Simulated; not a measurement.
# How long does CCSD(T) take for BPNH7O?

BPNH7O (SMILES O[BH2-][NH2+]P) has 11 atoms, and is taken here as neutral and with spin multiplicity 1. A run at the CCSD(T)/def2-SVP level (95 basis functions) finished in 4.5 s, on 2 threads of an Arm Neoverse V2. Every run below took under ten seconds.

Neighbour distances include: P–N 1.80 Å, B–O 1.42 Å, B–N 1.74 Å, P–H 1.42 to 1.43 Å. Single points, run with an electronic-structure code. Hardware for each run: 2 threads of an Arm Neoverse V2.
- PBE0 (def2-TZVPD, 220 functions; also forces): 5.4 s; energy −500.18457 hartree, HOMO–LUMO gap 6.47 eV, dipole 4.03 D
- MP2 (def2-TZVPP, 233 functions; 8 frozen orbitals): 3.6 s; energy −499.66629 hartree, correlation energy −0.74813 hartree
- CCSD(T) (def2-SVP, 95 functions; 8 frozen orbitals): 4.5 s; energy −499.27019 hartree, correlation energy −0.66160 hartree

No ratio to PBE0/def2-TZVPD is drawn for MP2/def2-TZVPP or CCSD(T)/def2-SVP, since the runs differ in settings.

The CCSD(T)/def2-SVP run was launched with `dft run input.yaml --threads 2 --pin off --max-ram 4350MiB --events-out events.jsonl --progress --plain --runs-dir runs`.

Times are wall-clock times, each measured once on a host shared with other jobs, which makes it rough. The times of the program are those of a development build of December 2026. Unless noted, its times include a search for a lower state from other starts. Results belong to these settings; their convergence is not shown here.
